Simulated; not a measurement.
# What PBE and CCSD(T) cost for ZnBH3O

ZnBH3O has 6 atoms, and is taken here as neutral and with spin multiplicity 1. A run at the CCSD(T)/def2-TZVPP level (168 basis functions) needed 31 s, on 2 threads of an Intel Xeon Platinum 8259CL (Cascade Lake).

Neighbour distances: Zn–B 2.24 Å, O–H 0.96 to 0.98 Å, B–H 1.22 Å. No bond of normal length joins ZnBH and H2O, which come within 2.28 Å. Single points, run with an electronic-structure code. Settings: def2-TZVPP (168 functions). Hardware for each run: 2 threads of an Intel Xeon Platinum 8259CL (Cascade Lake).

| Method | Energy (hartree) | Correlation energy (hartree) | HOMO–LUMO gap (eV) | Wall time | Notes |
| --- | --- | --- | --- | --- | --- |
| PBE-D4 | −1880.79742 | – | – | 2.4 s |  |
| r²SCAN-D4 | −1881.10695 | – | – | 3.2 s |  |
| B3LYP-D4 | −1881.25328 | – | – | 2.6 s |  |
| PBE0-D4 | −1880.81369 | – | 3.05 | 2.6 s |  |
| ωB97M-V | −1881.03792 | – | – | 7.5 s |  |
| CCSD(T) | −1879.86391 | −0.86673 | – | 31 s | 11 frozen orbitals |

At the same numerical settings on the same kind of machine, r²SCAN-D4 took about 1.4 times as long as PBE-D4, ωB97M-V about 3.2 times and CCSD(T) about 13 times.

The CCSD(T) run was launched with `dft run in.yaml --threads 2 --pin off --events-out ev --progress --plain --max-ram 4352MiB`.

Times are wall-clock times, each measured once on a host shared with other jobs, which makes it rough. The program was a development build of December 2026, and later builds may differ in speed. Unless noted, its times include a search for a lower state from other starts. The results hold for the settings shown, and need not be converged.
